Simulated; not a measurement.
# Si2NHCl at 2 levels of theory: results, times and hardware

Si2NHCl (SMILES [N-]=[Si]([SiH])Cl) has 5 atoms, and is taken here with a charge of −1 and with spin multiplicity 3, which need not be its ground state. A run at the r²SCAN-D4/def2-SVPD level (103 basis functions) needed 13 s, on 1 thread of an Arm Neoverse N1. Every run below took under a minute.

Neighbour distances: Si–Cl 2.47 Å, Si–Si 2.21 Å, Si–N 1.58 Å, Si–H 1.54 Å. Single points, computed with an electronic-structure code. Settings: unrestricted. Each run used 1 thread of an Arm Neoverse N1.

| Method | Basis | Energy (hartree) | Wall time | Notes |
| --- | --- | --- | --- | --- |
| r²SCAN-D4 | def2-SVPD (103 functions) | −1094.04069 | 13 s | no search from other starts |
| HF | STO-3G (33 functions) | −1079.87965 | 2.3 s |  |

No cost ratio is given, since the runs differ in settings. ⟨S²⟩ of the unrestricted determinant reaches 2.44, against 2.00 for a pure spin state.

The r²SCAN-D4/def2-SVPD run was launched with `dft run input.yaml --threads 1 --pin off --max-ram 2610MiB --events-out events.jsonl --progress --plain --runs-dir runs`.

Times are wall-clock times, each measured once on a shared host, where other jobs can slow it. The times of the program are those of a development build of December 2026. Unless noted, its times include a search for a lower state from other starts. Results belong to these settings; their convergence is not shown here.
